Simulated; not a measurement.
# How long does PBE0 take for Al4Sb5?

Al4Sb5 has 9 atoms, and is taken here with a charge of +1 and with spin multiplicity 1. A run at the PBE0-D4/def2-TZVP level (398 basis functions) needed 81 s, on 4 threads of an Arm Neoverse N1. Every run below took under ten minutes.

Neighbour distances: Sb–Sb 2.99 Å, Al–Sb 2.59 to 2.82 Å, Al–Al 2.63 to 2.80 Å. Single points, computed with an electronic-structure code. Settings: def2-TZVP (398 functions); no search from other starts; core potential. Each run used 4 threads of an Arm Neoverse N1.
- PBE-D4 (started from an earlier run): 25 s; energy −2170.57260 hartree, HOMO–LUMO gap 0.08 eV
- BHLYP-D4 (started from an earlier run): 6.9 min; energy −2170.72958 hartree, HOMO–LUMO gap 2.08 eV
- PBE0-D4: 81 s; energy −2170.68391 hartree, HOMO–LUMO gap 1.06 eV

No ratio to PBE-D4 is drawn for BHLYP-D4 or PBE0-D4, because of different settings or a start from an earlier run.

The PBE0-D4 run was launched with `dft run in.yaml --threads 4 --pin off --events-out ev --progress --plain --max-ram 6963MiB`.

Each time is the wall time of a single run on a shared host, where other jobs can slow it. The times of the program are those of a development build of December 2026. The results hold for the settings shown, and need not be converged.
